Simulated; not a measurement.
CFGeO: results and run times by method

CFGeO (SMILES F[C]1=[Ge+][O]1) has 4 atoms, and is taken here with a charge of +1 and with spin multiplicity 1. A run at the CCSD(T)/def2-TZVPP level (141 basis functions) finished in 1.9 min, on 1 thread of an AMD EPYC (Zen 3).

Neighbour distances: Ge–O 2.04 Å, Ge–C 1.98 Å, C–F 1.26 Å, C–O 1.24 Å. Single points, run with an electronic-structure code. Hardware for each run: 1 thread of an AMD EPYC (Zen 3).

Method   Basis                       Energy (hartree)  Correlation energy (hartree)  HOMO–LUMO gap (eV)  Wall time  Notes
PBE0     def2-TZVPD (171 functions)  −2289.45110       –                             5.04                15 s       also forces
CCSD(T)  def2-TZVPP (141 functions)  −2288.17043       −0.85707                      –                   1.9 min    12 frozen orbitals

No cost ratio is given, since the runs differ in settings.

Another geometry was used too. Neighbour distances: Ge–O 1.98 Å, Ge–C 2.01 Å, C–F 1.27 Å, C–O 1.26 Å. Single point, run with an electronic-structure code. Settings: def2-SVP (74 functions); no search from other starts. r²SCAN-D4 took 3.6 s on 1 thread of an AMD EPYC (Zen 3). Result: energy −2289.30184 hartree.

The CCSD(T)/def2-TZVPP run was launched with:
    dft run input.yaml --threads 1 --pin off --max-ram 2610MiB --events-out events.jsonl --progress --plain --runs-dir runs

Times are wall-clock times, each measured once on a shared host, where other jobs can slow it. The times of the program are those of a development build of December 2026. Unless noted, its times include a search for a lower state from other starts. Results belong to these settings; their convergence is not shown here.
